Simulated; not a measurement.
The cost of calculations on GaAlGeH5F

GaAlGeH5F has 9 atoms, and is taken here as neutral and with spin multiplicity 1. A run at the r²SCAN-D4/def2-SVP level (121 basis functions) took 2.3 s, on 2 threads of an Intel Xeon 6975P-C (Granite Rapids). Every run below took under ten seconds.

Neighbour distances include: Ga–Ge 2.83 Å, Ga–Al 2.95 Å, Al–F 1.75 Å, Ge–H 1.60 to 1.65 Å. Single points, computed with an electronic-structure code. Each run used 2 threads of an Intel Xeon 6975P-C (Granite Rapids).

Method     Basis                     Energy (hartree)  HOMO–LUMO gap (eV)  Wall time  Notes
r²SCAN-D4  def2-SVP (121 functions)  −4346.40696       3.24                2.3 s      no search from other starts
HF         STO-3G (55 functions)     −4292.45172       –                   1.9 s

No ratio is drawn from the two times, since the runs differ in settings.

The r²SCAN-D4/def2-SVP run was launched with:
    dft run input.yaml --threads 2 --pin off --max-ram 4350MiB --events-out events.jsonl --progress --plain --runs-dir runs

Each time is the wall time of a single run on a shared host, where other jobs can slow it. The program was a development build of December 2026, and later builds may differ in speed. Unless noted, its times include a search for a lower state from other starts. Results belong to these settings; their convergence is not shown here.
